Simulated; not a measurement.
# The cost of calculations on C3H5FS2

C3H5FS2 (SMILES FCSC1CS1) has 11 atoms, and is taken here as neutral and with spin multiplicity 1. A run at the r²SCAN-D4/def2-SVP level (117 basis functions) took 2.1 s, on 2 threads of an Intel Xeon.

Neighbour distances: C–S 1.80 to 1.82 Å, C–F 1.36 Å, C–C 1.48 Å, C–H 1.08 to 1.09 Å. Single points, computed with an electronic-structure code. Each run used 2 threads of an Intel Xeon.

| Method | Basis | Energy (hartree) | Wall time | Notes |
| --- | --- | --- | --- | --- |
| r²SCAN-D4 | def2-SVP (117 functions) | −1012.93459 | 2.1 s | no search from other starts |
| HF | STO-3G (43 functions) | −999.48270 | 0.46 s |  |

No cost ratio is given, since the runs differ in settings.

The r²SCAN-D4/def2-SVP run was launched with `dft run input.yaml --threads 2 --pin off --max-ram 4350MiB --events-out events.jsonl --progress --plain --runs-dir runs`.

Times are wall-clock times, each measured once on a shared host, where other jobs can slow it. The program was a development build of December 2026, and later builds may differ in speed. Unless noted, its times include a search for a lower state from other starts. Results belong to these settings; their convergence is not shown here.
